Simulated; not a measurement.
# What HF and r²SCAN cost for C2HGeN

C2HGeN (SMILES [CH]1[C]2=[N+]=[Ge]12) has 5 atoms, and is taken here with a charge of +1 and with spin multiplicity 2. A run at the r²SCAN-D4/def2-SVP level (79 basis functions) took 2.5 s, on 2 threads of an Arm Neoverse V1. Every run below took under ten seconds.

Neighbour distances include: Ge–N 2.07 Å, Ge–C 2.15 to 2.24 Å, C–N 1.23 Å, C–C 1.31 Å. Single points, run with an electronic-structure code. Settings: unrestricted. Each one ran with 2 threads of an Arm Neoverse V1.
- r²SCAN-D4 (def2-SVP, 79 functions; no search from other starts): 2.5 s; energy −2207.72088 hartree
- HF (STO-3G, 34 functions): 0.40 s; energy −2180.55378 hartree

No ratio is drawn from the two times, since the runs differ in settings. ⟨S²⟩ of the unrestricted determinant reaches 1.04, against 0.75 for a pure spin state.

The r²SCAN-D4/def2-SVP run was launched with `dft run input.yaml --threads 2 --pin off --max-ram 4350MiB --events-out events.jsonl --progress --plain --runs-dir runs`.

Times are wall-clock times, each measured once on a shared host, where other jobs can slow it. The program was a development build of December 2026, and later builds may differ in speed. Unless noted, its times include a search for a lower state from other starts. Results belong to these settings; their convergence is not shown here.
